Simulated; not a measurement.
# Timings for NaGa63O95: PBE and r²SCAN

The system is a supercell of composition NaGa63O95 with a charge of +1 per cell. A run at the r²SCAN level (159 atoms, 1×1×1 k mesh) needed 40 s, on one NVIDIA H100 GPU and 4 threads of an AMD EPYC 7R13 (Zen 3). Every run below took under five minutes.

Cell: 159 atoms, edges of 12.456, 12.333 and 11.754 Å, angles of 90°, 103.7° and 90°, 11.03 Å³ per atom. Single points with forces, computed with an electronic-structure code. Settings: spin-polarised; total moment held. Each one ran with one NVIDIA H100 GPU and 4 threads of an AMD EPYC 7R13 (Zen 3).
- PBE (plane waves to 420 eV with PAW (an earlier set); 2×2×2 shifted mesh; started from an earlier run; also populations, field gradients and analysis of states): 83 s; gap 0.05 eV, largest force 0.039 eV/Å, net moment 1.00 μB
- r²SCAN (plane waves to 500 eV with PAW (an earlier set); 1×1×1 mesh): 40 s; gap 0.06 eV, largest force 0.274 eV/Å, net moment 1.00 μB

No cost ratio is given, since the runs differ in settings.

Each time is the wall time of a single run on a shared host, where other jobs can slow it. Other jobs may have used the GPU too. The times of the program are those of a development build of December 2026. With spin, its times can include a search for a lower state. Gaps lie between the cell's highest filled and lowest empty level on the k mesh. The results hold for the settings shown, and need not be converged.
